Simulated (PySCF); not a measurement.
Timings for C4H14Si2: ωB97X and PBE0

C4H14Si2 (SMILES CC([SiH3])C(C)[SiH3]) has 20 atoms, and is taken here as neutral and with spin multiplicity 1. An NMR calculation at the PBE0/pcSseg-1 level (186 basis functions) finished in 25 s in PySCF, on 1 thread of an Arm Neoverse V2. Every run below took under a minute.

Neighbour distances: Si–C 1.91 Å, C–C 1.53 to 1.54 Å, Si–H 1.46 to 1.47 Å, C–H 1.09 to 1.10 Å. NMR calculations, run with PySCF 2.14.0 (with in-house routines). Settings: pcSseg-1 (186 functions); density fitting. Each run used 1 thread of an Arm Neoverse V2.

Method  Mean C shielding (ppm)  Mean H shielding (ppm)  HOMO–LUMO gap (eV)  Wall time
PBE0    165.1                   29.41                   8.55                25 s
ωB97X   169.1                   29.57                   12.86               34 s

Each time is the wall time of a single run on a host shared with other jobs, which makes it rough. The results hold for the settings shown, and need not be converged.
